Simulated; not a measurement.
# What HF and r²SCAN cost for C5H9N2O

C5H9N2O (SMILES CNc1c[n+](C)co1) has 17 atoms, and is taken here with a charge of +1 and with spin multiplicity 1. A run at the r²SCAN-D4/def2-SVP level (157 basis functions) finished in 1.6 s, on 4 threads of an Arm Neoverse V2.

Neighbour distances include: C–O 1.32 to 1.36 Å, C–N 1.31 to 1.45 Å, C–C 1.38 Å, N–H 1.01 Å. Single points, computed with an electronic-structure code. Each one ran with 4 threads of an Arm Neoverse V2.

| Method | Basis | Energy (hartree) | Wall time | Notes |
| --- | --- | --- | --- | --- |
| r²SCAN-D4 | def2-SVP (157 functions) | −379.93080 | 1.6 s | no search from other starts |
| HF | STO-3G (49 functions) | −373.42257 | 0.18 s |  |

No ratio is drawn from the two times, since the runs differ in settings.

The r²SCAN-D4/def2-SVP run was launched with `dft run input.yaml --threads 4 --pin off --max-ram 7830MiB --events-out events.jsonl --progress --plain --runs-dir runs`.

Times are wall-clock times, each measured once on a shared host, where other jobs can slow it. The times of the program are those of a development build of December 2026. Unless noted, its times include a search for a lower state from other starts. The results hold for the settings shown, and need not be converged.
